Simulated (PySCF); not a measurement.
# Timings for ErH2O: BP86, ωB97X and more

ErH2O has 4 atoms, and is taken here with a charge of +3 and with spin multiplicity 1. A run at the ωB97X level (57 basis functions) needed 1.7 s in PySCF, on 2 threads of an Arm Neoverse V1, building on an earlier run.

Neighbour distances: Er–O 2.15 Å, O–H 1.02 Å. Single points with forces, computed with PySCF 2.14.0. Settings: Er lcecp-1-SVP with ECP57, O def2-SVP, H def2-SVP (57 functions); density fitting; 11 f electrons in the core, outside the multiplicity; started from an earlier run. Each run used 2 threads of an Arm Neoverse V1.

| Method | Energy (hartree) | HOMO–LUMO gap (eV) | Wall time |
| --- | --- | --- | --- |
| BP86 | −113.29277 | 5.07 | 1.5 s |
| revPBE | −113.25870 | 4.85 | 1.5 s |
| r²SCAN | −113.23038 | 5.92 | 2.0 s |
| ωB97X | −113.24390 | 12.74 | 1.7 s |

No ratio to BP86 is drawn for r²SCAN or ωB97X, because of a start from an earlier run.

The ωB97X run was launched with `OMP_NUM_THREADS=2 python run.py`.

Each time is the wall time of a single run on a host shared with other jobs, which makes it rough. The results hold for the settings shown, and need not be converged.
